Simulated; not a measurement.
# CH3SeSi at 2 levels of theory: results, times and hardware

CH3SeSi (SMILES C[Si-]=[Se]) has 6 atoms, and is taken here with a charge of −1 and with spin multiplicity 3, which need not be its ground state. A run at the PBE0/def2-TZVPD level (164 basis functions) finished in 9.3 s, on 2 threads of an Arm Neoverse V1.

Neighbour distances: Si–Se 2.22 Å, Si–C 1.97 Å, C–H 1.10 to 1.11 Å. Single point, run with an electronic-structure code. Settings: def2-TZVPD (164 functions); unrestricted. PBE0 took 9.3 s on 2 threads of an Arm Neoverse V1. Result: energy −2730.53921 hartree.

Another geometry was used too. Neighbour distances: Si–Se 2.25 Å, Si–C 1.93 Å, C–H 1.09 Å. Single point, run with an electronic-structure code. Settings: def2-SVPD (109 functions); unrestricted; no search from other starts. r²SCAN-D4 took 3.6 s on 2 threads of an Arm Neoverse V1. Result: energy −2730.51050 hartree.

The PBE0/def2-TZVPD run was launched with `dft run input.yaml --threads 2 --pin off --max-ram 4350MiB --events-out events.jsonl --progress --plain --runs-dir runs`.

Times are wall-clock times, each measured once on a shared host, where other jobs can slow it. The program was a development build of December 2026, and later builds may differ in speed. Unless noted, its times include a search for a lower state from other starts. Results belong to these settings; their convergence is not shown here.
